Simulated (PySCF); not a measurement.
# C10H20O2: results and run times by method

C10H20O2 (SMILES CCCOCC=CCCCOC) has 32 atoms, and is taken here as neutral and with spin multiplicity 1. A run at the B3LYP/def2-SVP level (268 basis functions) needed 34 s in PySCF, on 1 thread of an Intel Xeon Platinum 8488C (Sapphire Rapids).

Neighbour distances: C–O 1.41 Å, C–C 1.32 to 1.53 Å, C–H 1.08 to 1.10 Å. NMR calculation, run with PySCF 2.14.0 (with in-house routines). Settings: 6-31G* (208 functions); density fitting. ωB97X-D took 64 s on 1 thread of an Intel Xeon Platinum 8488C (Sapphire Rapids). Result: mean C shielding 136.7 ppm, mean H shielding 29.58 ppm, HOMO–LUMO gap 11.34 eV.

The geometry is the same as above. Single point, computed with PySCF 2.14.0 (with in-house routines). Settings: def2-SVP (268 functions); density fitting. B3LYP took 34 s on 1 thread of an Intel Xeon Platinum 8488C (Sapphire Rapids). Result: energy −543.10815 hartree, HOMO–LUMO gap 7.13 eV, dipole 1.97 D.

Times are wall-clock times, each measured once on a shared host, where other jobs can slow it. Results belong to these settings; their convergence is not shown here.
